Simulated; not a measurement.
How long does HSE06 take for La16CO23?

The system is a supercell of composition La16CO23 with a charge of −2 per cell. A run at the HSE06 level (40 atoms, 1×1×1 shifted k mesh) needed 2.4 min, on 8 threads of an Arm Neoverse V2, building on an earlier run. Every run below took under five minutes.

Cell: 40 atoms, edges of 7.881, 7.881 and 12.376 Å, angles of 90°, 90° and 120°, 16.64 Å³ per atom. Single points with forces, run with an electronic-structure code. Settings: a 1×1×1 shifted k mesh; no spin polarisation. Hardware for each run: 8 threads of an Arm Neoverse V2.

Method  Basis                         Gap (eV)  Largest force (eV/Å)  Wall time  Notes
PBE     PAW (an earlier set), 550 eV  1.58      0.036                 12 s
r²SCAN  PAW (an earlier set), 500 eV  1.75      0.064                 14 s
HSE06   PAW (an earlier set), 420 eV  2.48      0.198                 2.4 min    started from an earlier run; also populations and analysis of states

No ratio to PBE is drawn for r²SCAN or HSE06, since the runs differ in settings.

The HSE06 run was launched with:
    dft run input.yaml --threads 8 --pin off --max-ram 19783MiB --backend cpu --events-out ev --progress --plain --runs-dir out

Times are wall-clock times, each measured once on a shared host, where other jobs can slow it. The times of the program are those of a development build of December 2026. Gaps lie between the cell's highest filled and lowest empty level on the k mesh. The 1×1×1 mesh is coarse, and a denser one would cost more. Results belong to these settings; their convergence is not shown here.
